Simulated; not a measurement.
# How long does r²SCAN take for ZnAl30As32?

The system is a supercell of composition ZnAl30As32 with a charge of −1 per cell. A run at the r²SCAN level (63 atoms, 1×1×1 shifted k mesh) took 8.4 s, on one NVIDIA GB200 GPU and 8 threads of an Arm Neoverse V2.

Cell: 63 atoms, edges of 11.348 Å, angles of 90°, 23.20 Å³ per atom. Single point with forces, populations and analysis of states, computed with an electronic-structure code. Settings: plane waves to 500 eV with PAW; a 1×1×1 shifted k mesh; spin-polarised; symmetry off. r²SCAN took 8.4 s on one NVIDIA GB200 GPU and 8 threads of an Arm Neoverse V2. Result: gap 0.50 eV, largest force 0.247 eV/Å, net moment 3.00 μB.

Starting cell: 63 atoms, edges of 11.348 Å, angles of 90°, 23.20 Å³ per atom. Its atoms' positions may differ from those above. Relaxation of the atoms, computed with an electronic-structure code. Further output: populations. Settings: plane waves to 420 eV with PAW; a 1×1×1 shifted k mesh; spin-polarised; symmetry off. PBEsol took 9.3 s on one NVIDIA GB200 GPU and 8 threads of an Arm Neoverse V2. Result: gap 0.07 eV, net moment 1.00 μB.

The r²SCAN run was launched with `dft run in.yaml --threads 8 --pin off --max-ram 118750MiB --runs-dir r --events-out ev --progress --plain --backend cuda --devices 0, --max-vram 170GiB`.

Times are wall-clock times, each measured once on a host shared with other jobs, which makes it rough. Other jobs may have used the GPU too. The times of the program are those of a development build of December 2026. With spin, its times can include a search for a lower state. Gaps lie between the cell's highest filled and lowest empty level on the k mesh. The results hold for the settings shown, and need not be converged.
